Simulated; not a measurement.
# The cost of calculations on CH4O

CH4O (SMILES O.[CH2]) has 6 atoms, and is taken here as neutral and with spin multiplicity 1. A geometry optimisation at the PBE0-D4/def2-TZVP level (86 basis functions) took 2.8 s, on 2 threads of an Intel Xeon 6975P-C (Granite Rapids).

Neighbour distances: O–H 0.96 Å, C–H 1.10 Å. No bond of normal length joins CH2 and H2O, which come within 2.27 Å. Single points, run with an electronic-structure code. Hardware for each run: 1 thread of an AMD EPYC (Zen 3).
- r²SCAN-D4 (def2-SVP, 48 functions; no search from other starts): 1.9 s; energy −115.38334 hartree
- HF (STO-3G, 14 functions): 0.32 s; energy −113.33512 hartree

No cost ratio is given, since the runs differ in settings.

Neighbour distances at the start: O–H 0.98 Å, C–H 1.13 Å. No bond of normal length joins CH2 and H2O, which come within 1.80 Å. Geometry optimisation, computed with an electronic-structure code. Settings: def2-TZVP (86 functions). PBE0-D4 took 2.8 s on 2 threads of an Intel Xeon 6975P-C (Granite Rapids). Result: energy −115.49903 hartree, dipole 3.46 D.

The PBE0-D4/def2-TZVP run was launched with `dft run in.yaml --threads 2 --pin off --events-out ev --progress --plain --max-ram 4352MiB`.

Times are wall-clock times, each measured once on a host shared with other jobs, which makes it rough. The program was a development build of December 2026, and later builds may differ in speed. Unless noted, its times include a search for a lower state from other starts. The results hold for the settings shown, and need not be converged.
